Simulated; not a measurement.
# The cost of calculations on CH6AlSi

CH6AlSi has 9 atoms, and is taken here with a charge of −1 and with spin multiplicity 1. A run at the CCSD(T)/def2-TZVPPD level (235 basis functions) took 95 s, on 2 threads of an Arm Neoverse V1. Every run below took under five minutes.

Neighbour distances include: Al–Si 2.50 Å, Si–C 1.73 Å, Si–H 1.52 Å, Al–H 1.63 Å. Single points, computed with an electronic-structure code. Settings: def2-TZVPPD (235 functions). Hardware for each run: 2 threads of an Arm Neoverse V1.

| Method | Energy (hartree) | Correlation energy (hartree) | HOMO–LUMO gap (eV) | Wall time | Notes |
| --- | --- | --- | --- | --- | --- |
| PBE-D4 | −573.32000 | – | – | 3.8 s |  |
| r²SCAN-D4 | −573.58386 | – | – | 7.5 s |  |
| B3LYP-D4 | −573.73335 | – | – | 5.5 s |  |
| PBE0-D4 | −573.37730 | – | 5.08 | 5.5 s |  |
| ωB97M-V | −573.58655 | – | – | 17 s |  |
| CCSD(T) | −572.68989 | −0.47598 | – | 95 s | 11 frozen orbitals |

On like hardware and at like settings, r²SCAN-D4 took about 2.0 times as long as PBE-D4, ωB97M-V about 4.4 times and CCSD(T) about 25 times.

The CCSD(T) run was launched with `dft run in.yaml --threads 2 --pin off --events-out ev --progress --plain --max-ram 4352MiB`.

Each time is the wall time of a single run on a host shared with other jobs, which makes it rough. The program was a development build of December 2026, and later builds may differ in speed. Unless noted, its times include a search for a lower state from other starts. Results belong to these settings; their convergence is not shown here.
